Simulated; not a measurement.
# What PBE and CCSD(T) cost for CH4AlBO

CH4AlBO has 8 atoms, and is taken here as neutral and with spin multiplicity 1. A run at the CCSD(T)/def2-TZVPP level (191 basis functions) took 47 s, on 2 threads of an Arm Neoverse V2. Every run below took under a minute.

Neighbour distances include: Al–O 1.70 Å, B–O 1.35 Å, B–C 1.57 Å, C–H 1.09 to 1.10 Å. Single points, computed with an electronic-structure code. Settings: def2-TZVPP (191 functions). Each run used 2 threads of an Arm Neoverse V2.
- PBE-D4: 2.2 s; energy −382.85466 hartree
- r²SCAN-D4: 4.4 s; energy −383.05820 hartree
- B3LYP-D4: 3.1 s; energy −383.21421 hartree
- PBE0-D4: 2.9 s; energy −382.88940 hartree, HOMO–LUMO gap 5.55 eV
- ωB97M-V: 9.5 s; energy −383.10064 hartree
- CCSD(T) (8 frozen orbitals): 47 s; energy −382.44711 hartree, correlation energy −0.61896 hartree

On like hardware and at like settings, r²SCAN-D4 took about 2.0 times as long as PBE-D4, ωB97M-V about 4.4 times and CCSD(T) about 22 times.

The CCSD(T) run was launched with `dft run in.yaml --threads 2 --pin off --events-out ev --progress --plain --max-ram 4352MiB`.

Each time is the wall time of a single run on a host shared with other jobs, which makes it rough. The times of the program are those of a development build of December 2026. Unless noted, its times include a search for a lower state from other starts. Results belong to these settings; their convergence is not shown here.
